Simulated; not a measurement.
What PBE and RPA@PBE cost for Cr3

Cr3 has 3 atoms, and is taken here with a charge of −1 and with spin multiplicity 6, which need not be its ground state. A run at the RPA@PBE/def2-TZVPD level (144 basis functions) took 2.6 s, on 4 threads of an Intel Xeon 6975P-C (Granite Rapids), building on an earlier run. Every run below took under ten seconds.

Neighbour distances: Cr–Cr 2.64 to 2.94 Å. Single points, computed with an electronic-structure code. Settings: def2-TZVPD (144 functions); unrestricted; no search from other starts; started from an earlier run. Each run used 4 threads of an Intel Xeon 6975P-C (Granite Rapids).

Method        Energy (hartree)  Correlation energy (hartree)  Wall time  Notes
PBE-D4        −3132.71559       –                             1.8 s
B97M-V        −3132.65978       –                             6.5 s
r²SCAN-D4     −3133.33413       –                             3.5 s
HF            −3129.98064       –                             2.7 s
CAM-B3LYP-D4  −3133.50998       –                             5.0 s
PBE0-D4       −3132.76413       –                             3.5 s
r²SCAN0-D4    −3133.24938       –                             6.5 s
PBE-QIDH      −3132.28549       –                             5.5 s      15 frozen orbitals
MP2           −3131.03915       −1.05850                      2.9 s      15 frozen orbitals
RPA@PBE       −3131.50625       −1.70466                      2.6 s      15 frozen orbitals

No ratio to PBE-D4 is drawn for the higher levels, because of a start from an earlier run. The highest filled level lies above zero in at least one run, where the extra charge is then held only by the finite basis. ⟨S²⟩ of the unrestricted determinant reaches 14.79, against 8.75 for a pure spin state.

The RPA@PBE run was launched with:
    dft run in.yaml --threads 4 --pin off --events-out ev --progress --plain --max-ram 3916MiB

Times are wall-clock times, each measured once on a host shared with other jobs, which makes it rough. The program was a development build of December 2026, and later builds may differ in speed. Results belong to these settings; their convergence is not shown here.
